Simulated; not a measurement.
# Timings for MoS2: PBE, HSE06 and more

The system is a periodic cell of composition MoS2. A run at the HSE06 level (72 atoms, 1×1×1 shifted k mesh) finished in 68 s, on one NVIDIA H100 GPU and 4 threads of an AMD EPYC 7R13 (Zen 3).

Cell: 72 atoms, space group P6_3/mmc, edges of 10.816, 10.816 and 12.083 Å, angles of 90°, 90° and 120°, 17.00 Å³ per atom. Single points with forces, run with an electronic-structure code. Settings: a 1×1×1 shifted k mesh; no spin polarisation. Hardware for each run: one NVIDIA H100 GPU and 4 threads of an AMD EPYC 7R13 (Zen 3).
- PBE (plane waves to 420 eV with PAW (an earlier set)): 6.2 s; gap 1.75 eV, largest force 0.372 eV/Å
- r²SCAN (plane waves to 500 eV with PAW (an earlier set); also stress): 12 s; gap 1.88 eV, pressure 6.8 GPa, largest force 0.188 eV/Å
- HSE06 (plane waves to 420 eV with PAW (an earlier set); also stress): 68 s; gap 2.37 eV, pressure 2.9 GPa, largest force 0.163 eV/Å

No ratio to PBE is drawn for r²SCAN or HSE06, since the runs differ in settings. From PBE to HSE06 the gap goes from 1.75 to 2.37 eV.

Times are wall-clock times, each measured once on a shared host, where other jobs can slow it. Other jobs may have used the GPU too. The times of the program are those of a development build of December 2026. Gaps are read on the k mesh, which can miss the band edges. Results belong to these settings; their convergence is not shown here.
